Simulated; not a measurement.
# The cost of calculations on C2H6AlBO

C2H6AlBO (SMILES O[C]1([AlH2])BC1) has 11 atoms, and is taken here as neutral and with spin multiplicity 1. A geometry optimisation at the r²SCAN/6-31G* level (91 basis functions) needed 4.1 min, on 2 threads of an Arm Neoverse N1. Every run below took under five minutes.

Neighbour distances at the start include: Al–C 1.99 Å, C–O 1.36 Å, C–C 1.48 Å, B–C 1.59 to 1.63 Å. Geometry optimisations, computed with an electronic-structure code.

| Method | Basis | Energy (hartree) | Dipole (D) | Wall time | Hardware | Notes |
| --- | --- | --- | --- | --- | --- | --- |
| PBE-D4 | def2-SVP (104 functions) | −421.66970 | 0.74 | 30 s | 4 threads, Arm Neoverse V1 |  |
| r²SCAN | 6-31G* (91 functions) | −422.08359 | 0.80 | 4.1 min | 2 threads, Arm Neoverse N1 | unrestricted |

No ratio is drawn from the two times, since the runs differ in hardware and settings.

The r²SCAN/6-31G* run was launched with `dft run input.yaml --threads 2 --pin off --max-ram 3072MiB --backend cpu --events-out ev --progress --plain --runs-dir out`.

Each time is the wall time of a single run on a host shared with other jobs, which makes it rough. The program was a development build of December 2026, and later builds may differ in speed. Unless noted, its times include a search for a lower state from other starts. The results hold for the settings shown, and need not be converged.
